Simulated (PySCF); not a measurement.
# C7H9N at 2 levels of theory: results, times and hardware

C7H9N (SMILES C#CCC(C)CC#N) has 17 atoms, and is taken here as neutral and with spin multiplicity 1. An NMR calculation at the PBE0/pcSseg-1 level (181 basis functions) took 69 s in PySCF, on 1 thread of an Intel Xeon at 2.5 GHz. Every run below took under five minutes.

Neighbour distances: C–N 1.14 Å, C–C 1.20 to 1.54 Å, C–H 1.05 to 1.10 Å. NMR calculations, run with PySCF 2.14.0 (with in-house routines). Settings: density fitting.

| Method | Basis | Mean C shielding (ppm) | Mean H shielding (ppm) | HOMO–LUMO gap (eV) | Wall time | Hardware | Notes |
| --- | --- | --- | --- | --- | --- | --- | --- |
| CAM-B3LYP | pcSseg-0 (90 functions) | 135.4 | 31.37 | 11.50 | 16 s | 1 thread, Intel Xeon at 2.6 GHz |  |
| PBE0 | pcSseg-1 (181 functions) | 130.8 | 29.82 | 8.61 | 69 s | 1 thread, Intel Xeon at 2.5 GHz | also field gradients |

No cost ratio is given, since the runs differ in hardware and settings.

Times are wall-clock times, each measured once on a host shared with other jobs, which makes it rough. Results belong to these settings; their convergence is not shown here.
